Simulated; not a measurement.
# How long does PBE0 take for C56H30?

C56H30 has 86 atoms, and is taken here with a charge of −1 and with spin multiplicity 2. A run at the PBE0-D4/def2-SVP level (934 basis functions) took 20 s, on one NVIDIA H100 GPU and 4 threads of an AMD EPYC 7R13 (Zen 3). Every run below took under a minute.

Neighbour distances: C–C 1.23 to 1.43 Å, C–H 1.08 to 1.10 Å. Single points, run with an electronic-structure code. Settings: def2-SVP (934 functions); unrestricted; no search from other starts; density fitting. Each run used one NVIDIA H100 GPU and 4 threads of an AMD EPYC 7R13 (Zen 3).

| Method | Energy (hartree) | Wall time | Notes |
| --- | --- | --- | --- |
| PBE-D4 | −2147.63287 | 9.0 s | started from an earlier run |
| PBE0-D4 | −2147.75362 | 20 s |  |
| r²SCAN0-D4 | −2148.70362 | 30 s | started from an earlier run |

No ratio to PBE-D4 is drawn for PBE0-D4 or r²SCAN0-D4, because of different settings or a start from an earlier run.

The PBE0-D4 run was launched with `dft run in.yaml --threads 4 --pin off --events-out ev --progress --plain --max-ram 46080MiB --backend cuda --devices 0, --max-vram 37GiB`.

Times are wall-clock times, each measured once on a host shared with other jobs, which makes it rough. Other jobs may have used the GPU too. The program was a development build of December 2026, and later builds may differ in speed. The results hold for the settings shown, and need not be converged.
